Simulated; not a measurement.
# How long does HSE06 take for Si64C63S?

The system is a supercell of composition Si64C63S. A run at the HSE06 level (128 atoms, 1×1×1 shifted k mesh) needed 23 s, on one NVIDIA H100 GPU and 4 threads of an AMD EPYC 7R13 (Zen 3), building on an earlier run. Every run below took under a minute.

Cell: 128 atoms, edges of 12.388 Å, angles of 60°, 10.50 Å³ per atom. Single points with forces, computed with an electronic-structure code. Settings: no spin polarisation. Each run used one NVIDIA H100 GPU and 4 threads of an AMD EPYC 7R13 (Zen 3).
- PBE (plane waves to 420 eV with PAW (an earlier set); 2×2×2 shifted mesh; started from an earlier run; also populations and analysis of states): 8.8 s; no gap, largest force 0.583 eV/Å
- r²SCAN (plane waves to 500 eV with PAW (an earlier set); 2×2×2 shifted mesh): 11 s; no gap, largest force 0.710 eV/Å
- HSE06 (plane waves to 420 eV with PAW (an earlier set); 1×1×1 shifted mesh; started from an earlier run; also populations and analysis of states): 23 s; largest force 0.069 eV/Å

No ratio to PBE is drawn for r²SCAN or HSE06, since the runs differ in settings. At one k point in this cell, the results of HSE06 may be off.

Each time is the wall time of a single run on a host shared with other jobs, which makes it rough. Other jobs may have used the GPU too. The times of the program are those of a development build of December 2026. Results belong to these settings; their convergence is not shown here.
